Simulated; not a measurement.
# How long does RPA@PBE take for Au13P2H6?

Au13P2H6 has 21 atoms, and is taken here with a charge of +1 and with spin multiplicity 1. A run at the RPA@PBE/def2-SVP level (482 basis functions) needed 30 s, on one NVIDIA H100 GPU and 2 threads of an AMD EPYC 7R13 (Zen 3), building on an earlier run.

Neighbour distances: Au–Au 2.66 to 3.20 Å, Au–P 2.31 Å, P–H 1.42 Å. Single points, computed with an electronic-structure code. Settings: no search from other starts; core potential. Hardware for each run: one NVIDIA H100 GPU and 2 threads of an AMD EPYC 7R13 (Zen 3).

| Method | Basis | Energy (hartree) | Correlation energy (hartree) | HOMO–LUMO gap (eV) | Wall time | Notes |
| --- | --- | --- | --- | --- | --- | --- |
| PBE-D4 | def2-SVP (482 functions) | −2451.21365 | – | 1.03 | 13 s | density fitting; started from an earlier run |
| r²SCAN-D4 | def2-TZVP (630 functions) | −2452.04095 | – | 1.15 | 16 s | density fitting; started from an earlier run |
| B3LYP-D4 | def2-TZVP (630 functions) | −2452.00881 | – | 1.86 | 17 s | density fitting; started from an earlier run |
| PBE0-D4 | def2-SVP (482 functions) | −2450.63403 | – | 2.12 | 14 s | density fitting; started from an earlier run |
| B2GP-PLYP | def2-SVP (482 functions) | −2447.01129 | – | – | 77 s | 10 frozen orbitals; density fitting; also forces |
| MP2 | def2-SVP (482 functions) | −2442.53318 | −5.46629 | – | 20 s | 10 frozen orbitals; started from an earlier run |
| RPA@PBE | def2-SVP (482 functions) | −2443.58564 | −6.89198 | – | 30 s | 10 frozen orbitals; started from an earlier run |

No ratio to PBE-D4/def2-SVP is drawn for the higher levels, because of different settings or a start from an earlier run.

The RPA@PBE/def2-SVP run was launched with `dft run in.yaml --threads 2 --pin off --events-out ev --progress --plain --max-ram 32768MiB --backend cuda --devices 0, --max-vram 18GiB`.

Times are wall-clock times, each measured once on a shared host, where other jobs can slow it. Other jobs may have used the GPU too. The times of the program are those of a development build of December 2026. The results hold for the settings shown, and need not be converged.
